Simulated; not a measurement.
# CHAlBP: results and run times by method

CHAlBP has 5 atoms, and is taken here with a charge of +1 and with spin multiplicity 2. A run at the CCSD(T)/def2-SVP level (69 basis functions) finished in 3.3 s, on 1 thread of an Intel Xeon 6975P-C (Granite Rapids). Every run below took under a minute.

Neighbour distances include: C–P 1.72 Å, B–P 1.84 Å, Al–B 2.12 Å, B–C 1.45 Å. Single points, run with an electronic-structure code. Settings: unrestricted. Each one ran with 1 thread of an Intel Xeon 6975P-C (Granite Rapids).
- PBE0 (def2-TZVPD, 169 functions; also forces): 6.3 s; energy −646.69764 hartree
- MP2 (def2-TZVPP, 160 functions; 12 frozen orbitals): 30 s; energy −645.91363 hartree, correlation energy −0.40415 hartree
- CCSD(T) (def2-SVP, 69 functions; 12 frozen orbitals): 3.3 s; energy −645.62218 hartree, correlation energy −0.38365 hartree

No ratio to PBE0/def2-TZVPD is drawn for MP2/def2-TZVPP or CCSD(T)/def2-SVP, since the runs differ in settings.

Another geometry was used too. Neighbour distances include: C–P 1.73 Å, B–P 1.86 Å, Al–B 2.04 Å, B–C 1.46 Å. Single point, computed with an electronic-structure code. Settings: def2-SVP (69 functions); unrestricted; no search from other starts. r²SCAN-D4 took 1.8 s on 1 thread of an Intel Xeon 6975P-C (Granite Rapids). Result: energy −646.65690 hartree.

The CCSD(T)/def2-SVP run was launched with `dft run input.yaml --threads 1 --pin off --max-ram 2610MiB --events-out events.jsonl --progress --plain --runs-dir runs`.

Each time is the wall time of a single run on a shared host, where other jobs can slow it. The times of the program are those of a development build of December 2026. Unless noted, its times include a search for a lower state from other starts. Results belong to these settings; their convergence is not shown here.
